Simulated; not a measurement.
Timings for CH3BLi: r²SCAN, PBE0 and more

CH3BLi (SMILES [Li]1<-[BH2][CH]1) has 6 atoms, and is taken here as neutral and with spin multiplicity 2. A geometry optimisation at the PBE0-D4/def2-TZVP level (94 basis functions) needed 19 s, on 2 threads of an Intel Xeon 6975P-C (Granite Rapids). Every run below took under a minute.

Neighbour distances include: B–C 1.45 Å, Li–C 1.91 Å, Li–B 2.42 Å, C–H 1.08 Å. Single points, run with an electronic-structure code. Settings: unrestricted. Each run used 1 thread of an Arm Neoverse V1.

Method     Basis                    Energy (hartree)  Wall time  Notes
r²SCAN-D4  def2-SVP (52 functions)  −72.08784         2.6 s      no search from other starts
HF         STO-3G (18 functions)    −70.75187         0.12 s

No ratio is drawn from the two times, since the runs differ in settings.

Neighbour distances at the start include: B–C 1.45 Å, Li–C 1.91 Å, Li–B 2.42 Å, C–H 1.08 Å. Geometry optimisation, computed with an electronic-structure code. Settings: def2-TZVP (94 functions); unrestricted. PBE0-D4 took 19 s on 2 threads of an Intel Xeon 6975P-C (Granite Rapids). Result: energy −72.11565 hartree, dipole 5.22 D.

The PBE0-D4/def2-TZVP run was launched with:
    dft run in.yaml --threads 2 --pin off --events-out ev --progress --plain --max-ram 4352MiB

Times are wall-clock times, each measured once on a host shared with other jobs, which makes it rough. The times of the program are those of a development build of December 2026. Unless noted, its times include a search for a lower state from other starts. Results belong to these settings; their convergence is not shown here.
